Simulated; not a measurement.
# How long does r²SCAN take for CH9BGeOSi?

CH9BGeOSi (SMILES B[SiH]([GeH3])OC) has 14 atoms, and is taken here as neutral and with spin multiplicity 1. A run at the r²SCAN-D4/def2-SVP level (137 basis functions) needed 9.0 s, on 2 threads of an Intel Xeon at 2.5 GHz (Skylake/Cascade Lake). Every run below took under ten seconds.

Neighbour distances include: Ge–Si 2.38 Å, Si–O 1.63 Å, B–Si 1.94 Å, C–O 1.39 Å. Single points, computed with an electronic-structure code. Hardware for each run: 2 threads of an Intel Xeon at 2.5 GHz (Skylake/Cascade Lake).

| Method | Basis | Energy (hartree) | HOMO–LUMO gap (eV) | Wall time | Notes |
| --- | --- | --- | --- | --- | --- |
| r²SCAN-D4 | def2-SVP (137 functions) | −2509.48187 | 3.28 | 9.0 s | no search from other starts |
| HF | STO-3G (51 functions) | −2478.23166 | – | 2.3 s |  |

No cost ratio is given, since the runs differ in settings.

The r²SCAN-D4/def2-SVP run was launched with `dft run input.yaml --threads 2 --pin off --max-ram 5220MiB --events-out events.jsonl --progress --plain --runs-dir runs`.

Times are wall-clock times, each measured once on a shared host, where other jobs can slow it. The program was a development build of December 2026, and later builds may differ in speed. Unless noted, its times include a search for a lower state from other starts. Results belong to these settings; their convergence is not shown here.
